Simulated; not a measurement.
# What PBE and PBE0 cost for Sr6O5

Sr6O5 has 11 atoms, and is taken here as neutral and with spin multiplicity 3, which need not be its ground state. A run at the PBE0-D4/def2-TZVP level (353 basis functions) took 28 s, on 4 threads of an Intel Xeon 6975P-C (Granite Rapids), building on an earlier run.

Neighbour distances: Sr–Sr 3.42 to 4.12 Å, Sr–O 2.24 to 2.36 Å. Single points, computed with an electronic-structure code. Settings: def2-TZVP (353 functions); unrestricted; no search from other starts; core potential; started from an earlier run. Hardware for each run: 4 threads of an Intel Xeon 6975P-C (Granite Rapids).
- LDA: 6.0 s; energy −557.92202 hartree
- PBE-D4: 9.5 s; energy −560.77629 hartree
- r²SCAN-D4: 22 s; energy −561.05924 hartree
- HF: 22 s; energy −557.09052 hartree
- PBE0-D4: 28 s; energy −560.68808 hartree

No ratio to PBE-D4 is drawn for r²SCAN-D4 or PBE0-D4, because of a start from an earlier run.

The PBE0-D4 run was launched with `dft run in.yaml --threads 4 --pin off --events-out ev --progress --plain --max-ram 6963MiB`.

Each time is the wall time of a single run on a host shared with other jobs, which makes it rough. The times of the program are those of a development build of December 2026. The results hold for the settings shown, and need not be converged.
